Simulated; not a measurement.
# How long does CCSD(T) take for CH3OS2?

CH3OS2 has 7 atoms, and is taken here with a charge of +1 and with spin multiplicity 1. A run at the CCSD(T)/def2-TZVPPD level (230 basis functions) took 64 s, on 4 threads of an Arm Neoverse V1.

Neighbour distances: C–S 1.52 to 1.59 Å, S–H 1.67 Å, O–H 0.97 to 1.09 Å. Single points, computed with an electronic-structure code. Settings: def2-TZVPPD (230 functions). Hardware for each run: 4 threads of an Arm Neoverse V1.
- PBE-D4: 1.6 s; energy −910.84519 hartree
- r²SCAN-D4: 3.8 s; energy −911.19089 hartree
- B3LYP-D4: 2.5 s; energy −911.34165 hartree
- PBE0-D4: 2.5 s; energy −910.89643 hartree, HOMO–LUMO gap 5.53 eV
- ωB97M-V: 7.5 s; energy −911.20994 hartree
- CCSD(T) (12 frozen orbitals): 64 s; energy −910.14243 hartree, correlation energy −0.82908 hartree

On like hardware and at like settings, r²SCAN-D4 took about 2.3 times as long as PBE-D4, ωB97M-V about 4.6 times and CCSD(T) about 39 times.

The CCSD(T) run was launched with `dft run in.yaml --threads 4 --pin off --events-out ev --progress --plain --max-ram 9574MiB`.

Times are wall-clock times, each measured once on a shared host, where other jobs can slow it. The times of the program are those of a development build of December 2026. Unless noted, its times include a search for a lower state from other starts. Results belong to these settings; their convergence is not shown here.
